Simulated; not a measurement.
# Mg9Se9: results and run times by method

The system is a supercell of composition Mg9Se9. A run at the HSE06 level (18 atoms, 6×6×1 k mesh) finished in 2.6 min, on 4 threads of an Intel Xeon Platinum 8488C (Sapphire Rapids). Every run below took under five minutes.

Cell: 18 atoms, edges of 4.198, 4.198 and 30.849 Å, angles of 90°, 90° and 120°, 26.16 Å³ per atom. Single points with fields on a grid, computed with an electronic-structure code. Settings: plane waves to 420 eV with PAW (an earlier set); no spin polarisation. Each one ran with 4 threads of an Intel Xeon Platinum 8488C (Sapphire Rapids).

| Method | k mesh | Gap (eV) | Wall time | Notes |
| --- | --- | --- | --- | --- |
| PBEsol-D3(BJ) | 9×9×1 | 2.52 | 19 s | also forces |
| HSE06 | 6×6×1 | 3.64 | 2.6 min |  |

No cost ratio is given, since the runs differ in settings.

The HSE06 run was launched with `dft run input.yaml --threads 4 --pin off --max-ram 10240MiB --backend cpu --events-out ev --progress --plain --runs-dir out`.

Each time is the wall time of a single run on a host shared with other jobs, which makes it rough. The program was a development build of December 2026, and later builds may differ in speed. Gaps lie between the cell's highest filled and lowest empty level on the k mesh. The results hold for the settings shown, and need not be converged.
